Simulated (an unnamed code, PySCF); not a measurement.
# The cost of calculations on C2H7OSb

C2H7OSb has 11 atoms, and is taken here as neutral and with spin multiplicity 1. A run at the CCSD(T)/def2-TZVP level (185 basis functions) took 55 s in the unnamed code, on 4 threads of an AMD EPYC 7R43 (Zen 3), building on an earlier run.

Neighbour distances include: Sb–O 2.03 Å, C–O 1.42 Å, C–C 1.52 Å, Sb–H 1.74 to 1.75 Å. Single points, run with the unnamed code. Settings: no search from other starts. Hardware for each run: 4 threads of an AMD EPYC 7R43 (Zen 3).

| Method | Basis | Energy (hartree) | Correlation energy (hartree) | HOMO–LUMO gap (eV) | Dipole (D) | Wall time | Notes |
| --- | --- | --- | --- | --- | --- | --- | --- |
| PBE-D4 | def2-TZVP (185 functions) | −395.75195 | – | 3.72 | 1.42 | 1.6 s | core potential; started from an earlier run; also forces |
| B97M-V | def2-TZVP (185 functions) | −395.92246 | – | 4.26 | – | 5.5 s | core potential; started from an earlier run |
| r²SCAN-D4 | def2-TZVP (185 functions) | −395.94977 | – | 4.24 | – | 2.2 s | core potential; started from an earlier run |
| HF | STO-3G (49 functions) | −6404.07158 | – | 14.49 | – | 0.30 s |  |
| HSE06-D4 | def2-TZVP (185 functions) | −395.76137 | – | 5.09 | – | 2.0 s | core potential; started from an earlier run |
| PBE0-D4 | def2-TZVP (185 functions) | −395.77226 | – | 5.86 | – | 1.9 s | core potential; started from an earlier run |
| ωB97M-V | def2-TZVP (185 functions) | −395.82375 | – | 9.80 | – | 5.5 s | core potential; started from an earlier run |
| PBE-QIDH | def2-TZVP (185 functions) | −395.53534 | – | – | – | 3.5 s | 7 frozen orbitals; core potential; started from an earlier run |
| RPA@PBE | def2-TZVP (185 functions) | −395.35726 | −1.44455 | – | – | 3.3 s | 7 frozen orbitals; core potential; started from an earlier run |
| CCSD(T) | def2-TZVP (185 functions) | −394.96008 | −0.99104 | – | – | 55 s | 7 frozen orbitals; core potential; started from an earlier run |

No ratio to PBE-D4/def2-TZVP is drawn for the higher levels, since the runs differ in settings.

Another geometry was used too. Neighbour distances include: Sb–O 1.98 Å, C–O 1.40 Å, C–C 1.52 Å, Sb–H 1.68 to 1.72 Å. Single points with forces, computed with PySCF 2.14.0. Settings: core potential. Each one ran with 1 thread of an Intel Xeon at 2.7 GHz.

| Method | Basis | Energy (hartree) | Correlation energy (hartree) | HOMO–LUMO gap (eV) | Dipole (D) | Notes |
| --- | --- | --- | --- | --- | --- | --- |
| PBE | def2-TZVP (185 functions) | −395.74218 | – | 3.76 | 1.29 |  |
| r²SCAN | def2-TZVP (185 functions) | −395.94838 | – | 4.28 | 1.31 |  |
| HF | def2-SVP (103 functions) | −393.77961 | – | 11.89 | 1.90 |  |
| PBE0 | def2-SVP (103 functions) | −395.57510 | – | 5.93 | 1.50 |  |
| MP2 | def2-TZVP (185 functions) | −394.89888 | −0.92526 | – | – | 7 frozen orbitals |

The CCSD(T)/def2-TZVP run was launched with `dft run in.yaml --threads 4 --pin off --events-out ev --progress --plain --max-ram 3916MiB`.

Times are wall-clock times, each measured once on a shared host, where other jobs can slow it. The times of the unnamed code are those of a development build of December 2026. Results belong to these settings; their convergence is not shown here.
